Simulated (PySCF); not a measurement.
How long does PBE0 take for C4H10N2Si?

C4H10N2Si (SMILES CN(C)[SiH2]CC#N) has 17 atoms, and is taken here as neutral and with spin multiplicity 1. An NMR calculation at the PBE0/pcSseg-1 level (176 basis functions) needed 30 s in PySCF, on 1 thread of an Intel Xeon Platinum 8488C (Sapphire Rapids).

Neighbour distances include: Si–N 1.71 Å, Si–C 1.92 Å, C–N 1.15 to 1.45 Å, C–C 1.42 Å. NMR calculations, computed with PySCF 2.14.0 (with in-house routines). Settings: pcSseg-1 (176 functions); density fitting. Hardware for each run: 1 thread of an Intel Xeon Platinum 8488C (Sapphire Rapids).

Method  Mean C shielding (ppm)  Mean H shielding (ppm)  HOMO–LUMO gap (eV)  Wall time  Notes
BP86    129.4                   28.58                   4.85                18 s       continuum solvent, tetrahydrofuran
PBE0    135.0                   28.79                   7.21                30 s       also field gradients

No cost ratio is given, since the runs differ in settings.

Times are wall-clock times, each measured once on a shared host, where other jobs can slow it. The results hold for the settings shown, and need not be converged.
